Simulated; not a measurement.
# ZnSiH4OCl: results and run times by method

ZnSiH4OCl has 8 atoms, and is taken here as neutral and with spin multiplicity 2. A geometry optimisation at the BHLYP/def2-SVP level (101 basis functions) took 24 s, on 4 threads of an Arm Neoverse N1.

Neighbour distances at the start: Zn–Cl 2.20 Å, Zn–O 1.76 Å, Si–H 1.48 Å, O–H 0.95 Å. No bond of normal length joins ZnHOCl and SiH3, which come within 3.34 Å. Geometry optimisation, computed with an electronic-structure code. Settings: def2-SVP (101 functions); unrestricted. BHLYP took 24 s on 4 threads of an Arm Neoverse N1. Result: energy −2606.08131 hartree, dipole 2.10 D.

Neighbour distances at the start: Zn–Cl 2.21 Å, Zn–O 1.78 Å, Si–H 1.49 Å, O–H 0.94 Å. No bond of normal length joins ZnHOCl and SiH3, which come within 3.34 Å. Geometry optimisation, run with an electronic-structure code. Settings: def2-SVP (101 functions); unrestricted. HF took 12 s on 2 threads of an Intel Xeon 6975P-C (Granite Rapids). Result: energy −2602.90143 hartree, dipole 2.21 D.

The BHLYP run was launched with `dft run input.yaml --threads 4 --pin off --max-ram 5120MiB --backend cpu --events-out ev --progress --plain --runs-dir out`.

Times are wall-clock times, each measured once on a host shared with other jobs, which makes it rough. The times of the program are those of a development build of December 2026. Unless noted, its times include a search for a lower state from other starts. The results hold for the settings shown, and need not be converged.
